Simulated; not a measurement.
# Timings for C2H8BSeZn: r²SCAN, CCSD(T) and more

C2H8BSeZn (SMILES CCB[SeH+][ZnH]) has 13 atoms, and is taken here with a charge of +1 and with spin multiplicity 1. A run at the CCSD(T)/def2-SVP level (145 basis functions) took 2.2 min, on 2 threads of an Intel Xeon at 2.5 GHz (Skylake/Cascade Lake). Every run below took under five minutes.

Neighbour distances include: Zn–Se 2.44 Å, B–Se 2.02 Å, C–C 1.52 Å, B–C 1.53 Å. Single points, computed with an electronic-structure code. Each one ran with 2 threads of an Intel Xeon at 2.5 GHz (Skylake/Cascade Lake).
- PBE0 (def2-SVPD, 199 functions; also forces): 15 s; energy −4285.30647 hartree, HOMO–LUMO gap 6.72 eV
- MP2 (def2-TZVPP, 317 functions; 17 frozen orbitals): 41 s; energy −4284.10196 hartree, correlation energy −1.55699 hartree
- CCSD(T) (def2-SVP, 145 functions; 17 frozen orbitals): 2.2 min; energy −4282.92600 hartree, correlation energy −1.03382 hartree

No ratio to PBE0/def2-SVPD is drawn for MP2/def2-TZVPP or CCSD(T)/def2-SVP, since the runs differ in settings.

Another geometry was used too. Neighbour distances include: Zn–Se 2.53 Å, B–Se 1.93 Å, C–C 1.54 Å, B–C 1.57 Å. Single point, run with an electronic-structure code. Settings: def2-SVP (145 functions); no search from other starts. r²SCAN-D4 took 6.9 s on 2 threads of an Intel Xeon at 2.5 GHz (Skylake/Cascade Lake). Result: energy −4285.85616 hartree.

The CCSD(T)/def2-SVP run was launched with `dft run input.yaml --threads 2 --pin off --max-ram 4350MiB --events-out events.jsonl --progress --plain --runs-dir runs`.

Times are wall-clock times, each measured once on a shared host, where other jobs can slow it. The times of the program are those of a development build of December 2026. Unless noted, its times include a search for a lower state from other starts. Results belong to these settings; their convergence is not shown here.
